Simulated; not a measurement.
# What PBE and CCSD(T) cost for CH3AlBF

CH3AlBF has 7 atoms, and is taken here as neutral and with spin multiplicity 1. A run at the CCSD(T)/def2-TZVPP level (177 basis functions) needed 24 s, on 2 threads of an Arm Neoverse V2. Every run below took under a minute.

Neighbour distances include: Al–F 1.64 Å, Al–C 1.79 Å, Al–B 2.11 Å, B–C 1.47 Å. Single points, computed with an electronic-structure code. Settings: def2-TZVPP (177 functions). Each one ran with 2 threads of an Arm Neoverse V2.

| Method | Energy (hartree) | Correlation energy (hartree) | HOMO–LUMO gap (eV) | Wall time | Notes |
| --- | --- | --- | --- | --- | --- |
| PBE-D4 | −406.81016 | – | – | 1.4 s |  |
| r²SCAN-D4 | −407.02908 | – | – | 2.9 s |  |
| B3LYP-D4 | −407.17237 | – | – | 2.0 s |  |
| PBE0-D4 | −406.84226 | – | 5.78 | 2.1 s |  |
| ωB97M-V | −407.06361 | – | – | 6.5 s |  |
| CCSD(T) | −406.39347 | −0.64104 | – | 24 s | 8 frozen orbitals |

With matching settings and hardware, r²SCAN-D4 took about 2.0 times as long as PBE-D4, ωB97M-V about 4.5 times and CCSD(T) about 16 times.

The CCSD(T) run was launched with `dft run in.yaml --threads 2 --pin off --events-out ev --progress --plain --max-ram 4352MiB`.

Times are wall-clock times, each measured once on a shared host, where other jobs can slow it. The times of the program are those of a development build of December 2026. Unless noted, its times include a search for a lower state from other starts. Results belong to these settings; their convergence is not shown here.
